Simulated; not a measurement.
# The cost of calculations on Si2H6F2

Si2H6F2 has 10 atoms, and is taken here as neutral and with spin multiplicity 1. A geometry optimisation at the BHLYP/def2-SVP level (94 basis functions) finished in 76 s, on 2 threads of an AMD EPYC 7R43 (Zen 3). Every run below took under five minutes.

Neighbour distances at the start: Si–F 1.60 to 1.61 Å, Si–H 1.46 to 1.48 Å. No bond of normal length joins SiH2F2 and SiH4, which come within 2.13 Å. Geometry optimisation, run with an electronic-structure code. Settings: def2-SVP (94 functions). BHLYP took 76 s on 2 threads of an AMD EPYC 7R43 (Zen 3). Result: energy −781.95273 hartree, dipole 2.12 D.

Neighbour distances at the start: Si–F 1.63 Å, Si–H 1.47 to 1.50 Å. No bond of normal length joins SiH2F2 and SiH4, which come within 1.87 Å. Geometry optimisation, computed with an electronic-structure code. Settings: def2-SVP (94 functions). PBE took 24 s on 2 threads of an Arm Neoverse V2. Result: energy −781.51123 hartree, dipole 1.79 D.

The BHLYP run was launched with `dft run input.yaml --threads 2 --pin off --max-ram 3072MiB --backend cpu --events-out ev --progress --plain --runs-dir out`.

Each time is the wall time of a single run on a host shared with other jobs, which makes it rough. The program was a development build of December 2026, and later builds may differ in speed. Unless noted, its times include a search for a lower state from other starts. The results hold for the settings shown, and need not be converged.
